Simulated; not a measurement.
# C2H4FSi: results and run times by method

C2H4FSi has 8 atoms, and is taken here with a charge of +1 and with spin multiplicity 1. A run at the CCSD(T)/def2-TZVP level (154 basis functions) finished in 84 s, on 1 thread of an AMD EPYC (Zen 3). Every run below took under five minutes.

Neighbour distances at the start: Si–F 1.60 Å, C–C 1.35 Å, C–H 1.10 Å. No bond of normal length joins C2H4 and SiF, which come within 3.05 Å. Geometry optimisation, computed with an electronic-structure code. Settings: def2-TZVP (154 functions). PBE0-D4 took 2.5 min on 2 threads of an Arm Neoverse V1. Result: energy −467.43415 hartree.

Another geometry was used too. Neighbour distances: Si–F 1.59 Å, C–C 1.36 Å, C–H 1.09 Å. No bond of normal length joins C2H4 and SiF, which come within 2.37 Å. Single point, run with an electronic-structure code. Settings: def2-TZVP (154 functions). CCSD(T) (8 frozen orbitals) took 84 s on 1 thread of an AMD EPYC (Zen 3). Result: energy −466.96802 hartree, correlation energy −0.71133 hartree.

The CCSD(T) run was launched with `dft run input.yaml --threads 1 --pin off --max-ram 2610MiB --events-out events.jsonl --progress --plain --runs-dir runs`.

Times are wall-clock times, each measured once on a shared host, where other jobs can slow it. The program was a development build of December 2026, and later builds may differ in speed. Unless noted, its times include a search for a lower state from other starts. Results belong to these settings; their convergence is not shown here.
